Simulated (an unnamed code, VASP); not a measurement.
# Timings for YbOs2Ga2: r²SCAN and r²SCANh

The system is a crystal of composition YbOs2Ga2. A run at the r²SCANh level (5 atoms, 3×3×3 k mesh) took 2.5 min in the unnamed code, on 2 threads of an Arm Neoverse N1.

Cell: 5 atoms, space group I4/mmm, edges of 4.141, 4.141 and 5.655 Å, angles of 68.5°, 68.5° and 90°, 16.59 Å³ per atom. Single point with forces, stress, DOS, Bader charges, populations and fields on a grid, computed with the unnamed code. Settings: plane waves to 500 eV with PAW; a 3×3×3 k mesh; no spin polarisation. r²SCANh took 2.5 min on 2 threads of an Arm Neoverse N1. Result: no gap, pressure 13.2 GPa, largest force 0.588 eV/Å.

The forces show that the atoms are well away from equilibrium.

The cell is the same as above. Single point with forces and stress, run with VASP 6.6.1. Settings: plane waves to 800 eV with PAW (Ga_d, Os, Yb); a 6×6×6 k mesh; no spin polarisation. r²SCAN result: no gap, pressure 14.4 GPa, largest force 1.201 eV/Å.

The forces show that the atoms are well away from equilibrium.

The r²SCANh run was launched with `dft run input.yaml --threads 2 --pin off --max-ram 5120MiB --backend cpu --events-out ev --progress --plain --runs-dir out`.

Each time is the wall time of a single run on a shared host, where other jobs can slow it. The unnamed code was a development build of December 2026, and later builds may differ in speed. The 3×3×3 mesh is coarse, and a denser one would cost more. The results hold for the settings shown, and need not be converged.
